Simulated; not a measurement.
# How long does CCSD(T) take for SnSi2H2F?

SnSi2H2F (SMILES F[Si]1=[Sn+][SiH2]1) has 6 atoms, and is taken here with a charge of +1 and with spin multiplicity 1. A run at the CCSD(T)/def2-SVP level (86 basis functions) needed 20 s, on 1 thread of an AMD EPYC (Zen 3). Every run below took under a minute.

Neighbour distances: Sn–Si 2.64 to 2.89 Å, Si–Si 2.19 Å, Si–F 1.60 Å, Si–H 1.49 to 1.56 Å. Single points, computed with an electronic-structure code. Settings: core potential. Each run used 1 thread of an AMD EPYC (Zen 3).
- PBE0 (def2-TZVPD, 200 functions; also forces): 32 s; energy −893.81349 hartree, HOMO–LUMO gap 3.59 eV
- MP2 (def2-TZVPP, 193 functions; 15 frozen orbitals): 25 s; energy −892.40636 hartree, correlation energy −0.76806 hartree
- CCSD(T) (def2-SVP, 86 functions; 15 frozen orbitals): 20 s; energy −891.79389 hartree, correlation energy −0.50470 hartree

No ratio to PBE0/def2-TZVPD is drawn for MP2/def2-TZVPP or CCSD(T)/def2-SVP, since the runs differ in settings.

The CCSD(T)/def2-SVP run was launched with `dft run input.yaml --threads 1 --pin off --max-ram 2610MiB --events-out events.jsonl --progress --plain --runs-dir runs`.

Times are wall-clock times, each measured once on a shared host, where other jobs can slow it. The times of the program are those of a development build of December 2026. Unless noted, its times include a search for a lower state from other starts. Results belong to these settings; their convergence is not shown here.
